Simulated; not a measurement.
# The cost of calculations on C4H15NO4Si

C4H15NO4Si has 25 atoms, and is taken here as neutral and with spin multiplicity 1. A run at the CCSD(T)/def2-TZVPP level needed 74 s, on one NVIDIA H100 GPU and 4 threads of an AMD EPYC 7R13 (Zen 3). Every run below took under five minutes.

Neighbour distances: Si–O 1.64 to 1.65 Å, C–O 1.40 to 1.41 Å, N–H 1.02 Å, C–H 1.10 Å. No bond of normal length joins C4H12O4Si and NH3, which come within 2.07 Å. Single points, computed with an electronic-structure code. Settings: def2-TZVPP. Each run used one NVIDIA H100 GPU and 4 threads of an AMD EPYC 7R13 (Zen 3).

| Method | Energy (hartree) | Dipole (D) | Wall time | Notes |
| --- | --- | --- | --- | --- |
| PBE-D4 | −806.23674 | 1.10 | 9.9 s | also forces |
| r²SCAN-D4 | −806.68895 | 1.13 | 10 s | also forces |
| B3LYP-D4 | −807.05656 | 1.15 | 7.5 s | also forces |
| PBE0-D4 | −806.29540 | 1.14 | 6.4 s | also forces |
| ωB97M-V | −806.76558 | 1.16 | 9.3 s | also forces |
| B2PLYP | −806.48051 | – | 8.1 s |  |
| MP2 | −805.43522 | – | 6.1 s |  |
| CCSD(T) | −805.58309 | – | 74 s |  |

No ratio to PBE-D4 is drawn for the higher levels, because of different settings or a GPU on a shared host.

Times are wall-clock times, each measured once on a shared host, where other jobs can slow it. Other jobs may have used the GPU too. The times of the program are those of a development build of December 2026. Unless noted, its times include a search for a lower state from other starts. Results belong to these settings; their convergence is not shown here.
